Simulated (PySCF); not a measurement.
# C2H8GeOS at 5 levels of theory: results, times and hardware

C2H8GeOS (SMILES C[O][GeH2][S]C) has 13 atoms, and is taken here as neutral and with spin multiplicity 1. An NMR calculation at the B3LYP/pcSseg-1 level (156 basis functions) finished in 16 s in PySCF, on 1 thread of an Arm Neoverse V1. Every run below took under a minute.

Neighbour distances include: Ge–S 2.21 Å, Ge–O 1.78 Å, C–S 1.82 Å, C–O 1.40 Å. NMR calculations, run with PySCF 2.14.0 (with in-house routines). Settings: pcSseg-1 (156 functions); density fitting. Each one ran with 1 thread of an Arm Neoverse V1.

| Method | Mean C shielding (ppm) | Mean H shielding (ppm) | HOMO–LUMO gap (eV) | Wall time |
| --- | --- | --- | --- | --- |
| KT2 | 149.4 | 27.63 | 5.18 | 22 s |
| PBE | 145.7 | 27.64 | 5.23 | 23 s |
| B3LYP | 145.3 | 27.92 | 6.91 | 16 s |
| PBE0 | 151.4 | 27.83 | 7.43 | 16 s |
| WP04 | 136.6 | 28.33 | 6.42 | 16 s |

With matching settings and hardware, B3LYP took about 0.67 times as long as PBE. A ratio under one can come from fewer iterations or a quieter host. No ratio to PBE is drawn for PBE0 or WP04, because of possibly different loads on the hosts.

Each time is the wall time of a single run on a host shared with other jobs, which makes it rough. Results belong to these settings; their convergence is not shown here.
